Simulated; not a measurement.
# How long does PBE0 take for Hg5Te4I2?

Hg5Te4I2 has 11 atoms, and is taken here as neutral and with spin multiplicity 1. A run at the PBE0-D4/def2-SVP level (316 basis functions) took 30 s, on 4 threads of an Intel Xeon Platinum 8488C (Sapphire Rapids), building on an earlier run.

Neighbour distances: Hg–Hg 3.29 Å, Hg–I 2.65 to 2.67 Å, Hg–Te 2.65 to 2.69 Å. Single points, run with an electronic-structure code. Settings: def2-SVP (316 functions); no search from other starts; core potential; started from an earlier run. Hardware for each run: 4 threads of an Intel Xeon Platinum 8488C (Sapphire Rapids).
- PBE-D4: 10 s; energy −2435.42377 hartree, HOMO–LUMO gap 2.09 eV
- r²SCAN-D4 (also forces): 26 s; energy −2436.26772 hartree, HOMO–LUMO gap 2.41 eV, dipole 2.36 D
- PBE0-D4: 30 s; energy −2435.35073 hartree, HOMO–LUMO gap 3.73 eV

No ratio to PBE-D4 is drawn for r²SCAN-D4 or PBE0-D4, because of different settings or a start from an earlier run.

The PBE0-D4 run was launched with `dft run in.yaml --threads 4 --pin off --events-out ev --progress --plain --max-ram 6963MiB`.

Times are wall-clock times, each measured once on a host shared with other jobs, which makes it rough. The times of the program are those of a development build of December 2026. Results belong to these settings; their convergence is not shown here.
